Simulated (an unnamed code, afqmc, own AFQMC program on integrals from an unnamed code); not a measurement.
CH2N at 13 levels of theory: results, times and hardware

CH2N has 4 atoms, and is taken here with a charge of +1 and with spin multiplicity 5, which need not be its ground state. A run at the CCSD(T)/def2-QZVPP level (174 basis functions) finished in 11 s in the unnamed code, on 4 threads of an Arm Neoverse V1.

Neighbour distances: C–N 1.37 Å, N–H 1.00 Å. Single points, run with the unnamed code. Settings: unrestricted.

Method    Basis                       Energy (hartree)  Correlation energy (hartree)  Wall time  Hardware                                           Notes
LDA       cc-pVDZ (38 functions)      −92.52781         –                             0.27 s     1 thread, Arm Neoverse V2
PBE       cc-pVDZ (38 functions)      −93.25882         –                             0.48 s     1 thread, Arm Neoverse V2
r²SCAN    cc-pVDZ (38 functions)      −93.34767         –                             0.85 s     1 thread, AMD EPYC 7R13 (Zen 3)
HF        cc-pVDZ (38 functions)      −92.95001         –                             0.12 s     1 thread, Arm Neoverse V2
B3LYP     cc-pVDZ (38 functions)      −93.37573         –                             0.51 s     1 thread, Arm Neoverse V2
PBE0      cc-pVDZ (38 functions)      −93.27953         –                             0.49 s     1 thread, AMD EPYC 7R13 (Zen 3)
ωB97X-V   cc-pVDZ (38 functions)      −93.34162         –                             1.8 s      1 thread, Arm Neoverse V2
B2PLYP    cc-pVDZ (38 functions)      −93.28840         –                             0.60 s     1 thread, Arm Neoverse V2                          2 frozen orbitals
MP2       def2-mTZVP (44 functions)   −93.14240         −0.17362                      0.33 s     1 thread, Arm Neoverse V2                          2 frozen orbitals; also forces
RPA@PBE   cc-pVDZ (38 functions)      −93.25719         −0.31716                      0.60 s     1 thread, Arm Neoverse V2                          2 frozen orbitals
CCSD(T)   cc-pVDZ (38 functions)      −93.15025         −0.20024                      1.3 s      1 thread, Arm Neoverse V2                          2 frozen orbitals; also forces
CCSD(T)   def2-TZVPP (90 functions)   −93.22737         −0.24869                      1.6 s      1 × NVIDIA H100 + 1 thread, AMD EPYC 7R13 (Zen 3)  2 frozen orbitals
CCSD(T)   def2-QZVPP (174 functions)  −93.24737         −0.26473                      11 s       4 threads, Arm Neoverse V1                         2 frozen orbitals
CCSDT(Q)  cc-pVDZ (38 functions)      −93.15097         −0.20096                      8.0 s      1 thread, Arm Neoverse V2                          2 frozen orbitals

No ratio to PBE/cc-pVDZ is drawn for the higher levels, because of different hardware or settings or searches for a lower state. CCSDT(Q)/cc-pVDZ lies 0.72 millihartree below CCSD(T)/cc-pVDZ.

The geometry is the same as above. Single point, run with afqmc (an in-house AFQMC program). Settings: cc-pVDZ (38 functions); unrestricted; 10 correlated electrons; integrals made beforehand; AFQMC/HF (phaseless, with the HF trial state; statistical error 0.73 millihartree). Result: energy −93.15179 hartree.

The CCSD(T)/def2-QZVPP run was launched with:
    dft run in.yaml --threads 4 --pin off --events-out ev --progress --plain --max-ram 9574MiB

Each time is the wall time of a single run on a shared host, where other jobs can slow it. Other jobs may have used the GPU too. The times of the unnamed code are those of a development build of December 2026. Unless noted, its times include a search for a lower state from other starts. The results hold for the settings shown, and need not be converged.
